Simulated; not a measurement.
C4H5FGeN2: results and run times by method

C4H5FGeN2 (SMILES N#C[CH]1[GeH2][N]=CC1F) has 13 atoms, and is taken here as neutral and with spin multiplicity 1. A run at the CCSD(T)/def2-SVP level (155 basis functions) took 62 s, on 4 threads of an Arm Neoverse V1. Every run below took under five minutes.

Neighbour distances include: Ge–N 1.89 Å, Ge–C 2.03 Å, C–F 1.38 Å, C–N 1.16 to 1.27 Å. Single points, run with an electronic-structure code. Each run used 4 threads of an Arm Neoverse V1.

Method   Basis                       Energy (hartree)  Correlation energy (hartree)  Wall time  Notes
MP2      def2-TZVPP (335 functions)  −2439.71052       −1.51389                      14 s       16 frozen orbitals
CCSD(T)  def2-SVP (155 functions)    −2438.82700       −1.32347                      62 s       16 frozen orbitals

No cost ratio is given, since the runs differ in settings.

Another geometry was used too. Neighbour distances include: Ge–N 1.86 Å, Ge–C 2.03 Å, C–F 1.37 Å, C–N 1.14 to 1.26 Å. Single point, computed with an electronic-structure code. Settings: def2-SVP (155 functions); no search from other starts. r²SCAN-D4 took 2.7 s on 4 threads of an Arm Neoverse V1. Result: energy −2441.00177 hartree.

The CCSD(T)/def2-SVP run was launched with:
    dft run input.yaml --threads 4 --pin off --max-ram 7830MiB --events-out events.jsonl --progress --plain --runs-dir runs

Times are wall-clock times, each measured once on a shared host, where other jobs can slow it. The times of the program are those of a development build of December 2026. Unless noted, its times include a search for a lower state from other starts. The results hold for the settings shown, and need not be converged.
